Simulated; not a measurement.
# The cost of calculations on InSiNH4O

InSiNH4O has 8 atoms, and is taken here as neutral and with spin multiplicity 1. A run at the r²SCAN-D4/def2-SVP level (92 basis functions) finished in 4.8 s, on 1 thread of an Intel Xeon at 2.5 GHz (Skylake/Cascade Lake). Every run below took under ten seconds.

Neighbour distances include: In–Si 3.08 Å, In–O 2.25 Å, In–N 2.61 Å, Si–O 1.57 Å. Single points, run with an electronic-structure code. Each one ran with 1 thread of an Intel Xeon at 2.5 GHz (Skylake/Cascade Lake).

| Method | Basis | Energy (hartree) | Wall time | Notes |
| --- | --- | --- | --- | --- |
| r²SCAN-D4 | def2-SVP (92 functions) | −611.89835 | 4.8 s | no search from other starts; core potential |
| HF | STO-3G (50 functions) | −6098.40635 | 2.1 s |  |

No cost ratio is given, since the runs differ in settings.

The r²SCAN-D4/def2-SVP run was launched with `dft run input.yaml --threads 1 --pin off --max-ram 2610MiB --events-out events.jsonl --progress --plain --runs-dir runs`.

Times are wall-clock times, each measured once on a host shared with other jobs, which makes it rough. The times of the program are those of a development build of December 2026. Unless noted, its times include a search for a lower state from other starts. The results hold for the settings shown, and need not be converged.
